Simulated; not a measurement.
# Timings for ZnBHS: PBE, CCSD(T) and more

ZnBHS (SMILES S=[B][ZnH]) has 4 atoms, and is taken here as neutral and with spin multiplicity 1. A run at the CCSD(T)/def2-TZVPP level (151 basis functions) finished in 8.0 s, on 2 threads of an Arm Neoverse V2.

Neighbour distances: Zn–B 2.04 Å, B–S 1.61 Å, Zn–H 1.54 Å. Single points, run with an electronic-structure code. Settings: def2-TZVPP (151 functions). Each run used 2 threads of an Arm Neoverse V2.

| Method | Energy (hartree) | Correlation energy (hartree) | HOMO–LUMO gap (eV) | Wall time | Notes |
| --- | --- | --- | --- | --- | --- |
| PBE-D4 | −2202.58522 | – | – | 1.5 s |  |
| r²SCAN-D4 | −2203.00256 | – | – | 3.3 s |  |
| B3LYP-D4 | −2203.13988 | – | – | 2.1 s |  |
| PBE0-D4 | −2202.63633 | – | 6.22 | 2.0 s |  |
| ωB97M-V | −2202.93232 | – | – | 7.0 s |  |
| CCSD(T) | −2201.39633 | −0.77421 | – | 8.0 s | 15 frozen orbitals |

At the same numerical settings on the same kind of machine, r²SCAN-D4 took about 2.2 times as long as PBE-D4, ωB97M-V about 4.7 times and CCSD(T) about 5.3 times.

The CCSD(T) run was launched with `dft run in.yaml --threads 2 --pin off --events-out ev --progress --plain --max-ram 4352MiB`.

Each time is the wall time of a single run on a host shared with other jobs, which makes it rough. The program was a development build of December 2026, and later builds may differ in speed. Unless noted, its times include a search for a lower state from other starts. Results belong to these settings; their convergence is not shown here.
